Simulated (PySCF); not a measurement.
# How long does CCSD(T) take for CH4F2SeSi?

CH4F2SeSi (SMILES F[SiH](F)C[SeH]) has 9 atoms, and is taken here as neutral and with spin multiplicity 1. A run at the CCSD(T)/def2-SVP level (112 basis functions) finished in 2.2 min in PySCF, on 1 thread of an Intel Xeon at 2.7 GHz. Every run below took under five minutes.

Neighbour distances include: C–Se 1.98 Å, Si–F 1.59 to 1.60 Å, Si–C 1.89 Å, Se–H 1.45 Å. Single points, computed with PySCF 2.14.0. Hardware for each run: 1 thread of an Intel Xeon at 2.7 GHz.
- PBE (def2-SVPD, 163 functions; also forces): 1.8 min; energy −2930.06101 hartree, HOMO–LUMO gap 4.34 eV, dipole 1.87 D
- HF (def2-SVP, 112 functions; also forces): 18 s; energy −2927.39802 hartree, HOMO–LUMO gap 12.91 eV, dipole 2.20 D
- B3LYP (6-31G*, 107 functions; Cartesian functions; also forces): 65 s; energy −2931.10659 hartree, HOMO–LUMO gap 6.11 eV, dipole 1.82 D
- PBE0 (def2-SVP, 112 functions; also forces): 65 s; energy −2930.14811 hartree, HOMO–LUMO gap 6.68 eV, dipole 1.93 D
- MP2 (def2-SVP, 112 functions; 17 frozen orbitals; also forces): 44 s; energy −2928.23867 hartree, correlation energy −0.84065 hartree
- CCSD(T) (def2-SVP, 112 functions; 17 frozen orbitals): 2.2 min; energy −2928.28842 hartree, correlation energy −0.89040 hartree

On like hardware and at like settings, MP2/def2-SVP took about 0.67 times as long as PBE0/def2-SVP. A ratio under one can come from fewer iterations or a quieter host. No ratio to PBE0/def2-SVP is drawn for CCSD(T)/def2-SVP, since the runs differ in settings. MP2/def2-SVP gives 94 % of the correlation energy of CCSD(T)/def2-SVP.

The CCSD(T)/def2-SVP run was launched with `OMP_NUM_THREADS=1 python run.py`.

Each time is the wall time of a single run on a shared host, where other jobs can slow it. The results hold for the settings shown, and need not be converged.
